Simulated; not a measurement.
# What PBE and B3LYP cost for CH6ClSbSi

CH6ClSbSi (SMILES [CH3][Sb]([SiH3])[Cl]) has 10 atoms, and is taken here as neutral and with spin multiplicity 1. A run at the B3LYP/def2-SVPD level (151 basis functions) finished in 41 s, on 1 thread of an Arm Neoverse V1. Every run below took under a minute.

Neighbour distances include: Sb–Cl 2.37 Å, Si–Sb 2.58 Å, C–Sb 2.16 Å, Si–H 1.49 Å. Single points with forces, run with an electronic-structure code. Settings: core potential. Hardware for each run: 1 thread of an Arm Neoverse V1.

| Method | Basis | Energy (hartree) | HOMO–LUMO gap (eV) | Dipole (D) | Wall time |
| --- | --- | --- | --- | --- | --- |
| PBE | def2-SVP (106 functions) | −1031.01115 | 3.69 | 2.39 | 17 s |
| HF | def2-SVP (106 functions) | −1028.81439 | 10.95 | 2.93 | 12 s |
| B3LYP | def2-SVPD (151 functions) | −1031.55632 | 4.97 | 2.75 | 41 s |
| PBE0 | def2-SVP (106 functions) | −1031.10362 | 5.51 | 2.58 | 22 s |

At the same numerical settings on the same kind of machine, PBE0/def2-SVP took about 1.3 times as long as PBE/def2-SVP. No ratio to PBE/def2-SVP is drawn for B3LYP/def2-SVPD, since the runs differ in settings.

The B3LYP/def2-SVPD run was launched with `dft run molecule.yaml --threads 1 --pin off --max-ram 2610MiB --events-out events.jsonl --progress --plain --runs-dir runs`.

Times are wall-clock times, each measured once on a shared host, where other jobs can slow it. The program was a development build of December 2026, and later builds may differ in speed. Unless noted, its times include a search for a lower state from other starts. The results hold for the settings shown, and need not be converged.
